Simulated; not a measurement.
# Zn3Ga5N5O3 at 2 levels of theory: results, times and hardware

The system is a periodic cell of composition Zn3Ga5N5O3. A run at the r²SCAN level (96 atoms, 1×1×1 shifted k mesh) took 5.1 s, on one NVIDIA GB200 GPU and 8 threads of an Arm Neoverse V2. Every run below took under ten seconds.

Cell: 96 atoms, space group P1, edges of 9.639, 11.128 and 10.437 Å, angles of 90°, 11.66 Å³ per atom. Single point with forces, populations and analysis of states, run with an electronic-structure code. Settings: plane waves to 500 eV with PAW; a 1×1×1 shifted k mesh; no spin polarisation; symmetry off. r²SCAN took 5.1 s on one NVIDIA GB200 GPU and 8 threads of an Arm Neoverse V2. Result: gap 1.44 eV, largest force 0.221 eV/Å.

Starting cell: 96 atoms, space group P1, edges of 9.602, 11.087 and 10.393 Å, angles of 90°, 11.53 Å³ per atom. Relaxation of the atoms and part of the cell, computed with an electronic-structure code. Further output: populations. Settings: plane waves to 420 eV with PAW; a 1×1×1 shifted k mesh; no spin polarisation; symmetry off. PBEsol took 9.8 s on one NVIDIA GB200 GPU and 8 threads of an Arm Neoverse V2. Result: relaxed volume 11.66 Å³/atom, gap 1.12 eV.

The r²SCAN run was launched with `dft run in.yaml --threads 8 --pin off --max-ram 118750MiB --runs-dir r --events-out ev --progress --plain --backend cuda --devices 0, --max-vram 170GiB`.

Times are wall-clock times, each measured once on a host shared with other jobs, which makes it rough. Other jobs may have used the GPU too. The program was a development build of December 2026, and later builds may differ in speed. Gaps are read on the k mesh, which can miss the band edges. Results belong to these settings; their convergence is not shown here.
